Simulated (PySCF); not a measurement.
C3H5CuFO at 2 levels of theory: results, times and hardware

C3H5CuFO has 11 atoms, and is taken here with a charge of +1 and with spin multiplicity 1. An NMR calculation at the PBE0/pcSseg-1 level (155 basis functions) needed 12 s in PySCF, on 1 thread of an Arm Neoverse V2. Every run below took under a minute.

Neighbour distances include: Cu–O 1.92 Å, C–F 1.36 Å, C–O 1.44 to 1.45 Å, C–C 1.46 to 1.51 Å. NMR calculation, run with PySCF 2.14.0 (with in-house routines). Settings: pcSseg-1 (155 functions); density fitting. PBE0 took 12 s on 1 thread of an Arm Neoverse V2. Result: mean C shielding 117.7 ppm, mean H shielding 27.12 ppm, HOMO–LUMO gap 5.32 eV.

The geometry is the same as above. Single point, computed with PySCF 2.14.0 (with in-house routines). Settings: def2-TZVP (230 functions); density fitting. ωB97X-D3(BJ) took 14 s on 1 thread of an Arm Neoverse V2. Result: energy −1932.77438 hartree, HOMO–LUMO gap 9.99 eV.

Each time is the wall time of a single run on a shared host, where other jobs can slow it. Results belong to these settings; their convergence is not shown here.
